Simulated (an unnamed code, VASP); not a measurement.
# Timings for NaAlBr4: r²SCAN

The system is a periodic cell of composition NaAlBr4. A relaxation of cell and atoms at the r²SCAN+rVV10 level (6 atoms, 4×4×4 k mesh) finished in 4.8 min in the unnamed code, on 2 threads of an Arm Neoverse V2.

Starting cell: 6 atoms, edges of 7.782 Å, angles of 125.1°, 125.1° and 81.3°, 50.57 Å³ per atom. Relaxation of cell and atoms, computed with the unnamed code. Settings: plane waves to 500 eV with PAW; a 4×4×4 k mesh; no spin polarisation. r²SCAN+rVV10 took 4.8 min on 2 threads of an Arm Neoverse V2. Result: relaxed volume 34.62 Å³/atom, gap 2.44 eV.

The cell is the same as at the start above. Single point with forces, stress and fields on a grid, run with VASP 6.6.1. Settings: plane waves to 500 eV with PAW (Al, Br, Na_pv); a 6×6×6 k mesh; no spin polarisation; PBEsol. Result: gap 2.44 eV, pressure 0.0 GPa, largest force 0.005 eV/Å.

The r²SCAN+rVV10 run was launched with `dft run input.yaml --threads 2 --pin off --max-ram 2211MiB --backend cpu --events-out ev --progress --plain --runs-dir out`.

Each time is the wall time of a single run on a shared host, where other jobs can slow it. The unnamed code was a development build of December 2026, and later builds may differ in speed. Gaps are read on the k mesh, which can miss the band edges. The results hold for the settings shown, and need not be converged.
